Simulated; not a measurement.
# What PBE and HSE06 cost for Ga16As16O

The system is a supercell of composition Ga16As16O. A run at the HSE06 level (33 atoms, 1×1×1 shifted k mesh) needed 32 s, on one NVIDIA H100 GPU and 2 threads of an AMD EPYC 7R13 (Zen 3). Every run below took under a minute.

Cell: 33 atoms, edges of 9.812 Å, angles of 109.5°, 22.04 Å³ per atom. Single points with forces, computed with an electronic-structure code. Settings: no spin polarisation. Each one ran with one NVIDIA H100 GPU and 2 threads of an AMD EPYC 7R13 (Zen 3).
- LDA (plane waves to 420 eV with PAW (an earlier set); 1×1×1 shifted mesh): 3.8 s; gap 0.04 eV, largest force 0.367 eV/Å
- PBE (plane waves to 420 eV with PAW (an earlier set); 2×2×2 shifted mesh): 6.8 s; gap 0.07 eV, largest force 0.204 eV/Å
- r²SCAN (plane waves to 500 eV with PAW (an earlier set); 1×1×1 shifted mesh): 7.8 s; gap 0.05 eV, largest force 0.302 eV/Å
- HSE06 (plane waves to 420 eV with PAW (an earlier set); 1×1×1 shifted mesh): 32 s; gap 0.36 eV, largest force 0.313 eV/Å

No ratio to PBE is drawn for r²SCAN or HSE06, since the runs differ in settings. From LDA to HSE06 the gap goes from 0.04 to 0.36 eV. At one k point in this cell, the results of HSE06 may be off.

Times are wall-clock times, each measured once on a host shared with other jobs, which makes it rough. Other jobs may have used the GPU too. The program was a development build of December 2026, and later builds may differ in speed. Gaps lie between the cell's highest filled and lowest empty level on the k mesh. The 1×1×1 mesh is coarse, and a denser one would cost more. Results belong to these settings; their convergence is not shown here.
